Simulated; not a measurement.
# The cost of calculations on C6H4F2

C6H4F2 (SMILES Fc1ccc(F)cc1) has 12 atoms, and is taken here as neutral and with spin multiplicity 3, which need not be its ground state. A run at the B3LYP-D4/def2-TZVP level (272 basis functions) needed 1.8 min, on 4 threads of an Intel Xeon at 2.5 GHz (Skylake/Cascade Lake).

Neighbour distances: C–F 1.35 Å, C–C 1.38 to 1.39 Å, C–H 1.08 Å. Single point with forces, computed with an electronic-structure code. Settings: def2-TZVP (272 functions); unrestricted. B3LYP-D4 took 1.8 min on 4 threads of an Intel Xeon at 2.5 GHz (Skylake/Cascade Lake). Result: energy −430.76296 hartree.

Another geometry was used too. Neighbour distances: C–F 1.35 Å, C–C 1.38 Å, C–H 1.08 Å. Single point, computed with an electronic-structure code. Settings: def2-SVP (132 functions); unrestricted; no search from other starts. r²SCAN-D4 took 17 s on 2 threads of an Intel Xeon at 2.5 GHz (Skylake/Cascade Lake). Result: energy −430.03253 hartree.

The B3LYP-D4/def2-TZVP run was launched with `dft run input.yaml --threads 4 --pin off --max-ram 11264MiB --backend cpu --events-out ev --progress --plain --runs-dir out`.

Each time is the wall time of a single run on a shared host, where other jobs can slow it. The times of the program are those of a development build of December 2026. Unless noted, its times include a search for a lower state from other starts. The results hold for the settings shown, and need not be converged.
